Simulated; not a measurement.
# BSi2H5Cl at 3 levels of theory: results, times and hardware

BSi2H5Cl (SMILES [SiH3]B[SiH]Cl) has 9 atoms, and is taken here as neutral and with spin multiplicity 2. A run at the CCSD(T)/def2-SVP level (93 basis functions) finished in 11 s, on 2 threads of an Intel Xeon Platinum 8259CL (Cascade Lake).

Neighbour distances: Si–Cl 2.05 Å, B–Si 1.90 to 2.00 Å, Si–H 1.49 to 1.50 Å, B–H 1.21 Å. Single points, run with an electronic-structure code. Settings: unrestricted. Each one ran with 2 threads of an Intel Xeon Platinum 8259CL (Cascade Lake).
- MP2 (def2-TZVPP, 227 functions; 16 frozen orbitals): 8.1 s; energy −1065.50559 hartree, correlation energy −0.51990 hartree
- CCSD(T) (def2-SVP, 93 functions; 16 frozen orbitals): 11 s; energy −1065.07050 hartree, correlation energy −0.47675 hartree

No cost ratio is given, since the runs differ in settings.

Another geometry was used too. Neighbour distances: Si–Cl 2.05 Å, B–Si 1.88 to 1.97 Å, Si–H 1.47 to 1.48 Å, B–H 1.18 Å. Single point, run with an electronic-structure code. Settings: def2-SVP (93 functions); unrestricted; no search from other starts. r²SCAN-D4 took 2.7 s on 2 threads of an Intel Xeon Platinum 8259CL (Cascade Lake). Result: energy −1066.56718 hartree.

The CCSD(T)/def2-SVP run was launched with `dft run input.yaml --threads 2 --pin off --max-ram 4350MiB --events-out events.jsonl --progress --plain --runs-dir runs`.

Times are wall-clock times, each measured once on a shared host, where other jobs can slow it. The times of the program are those of a development build of December 2026. Unless noted, its times include a search for a lower state from other starts. The results hold for the settings shown, and need not be converged.
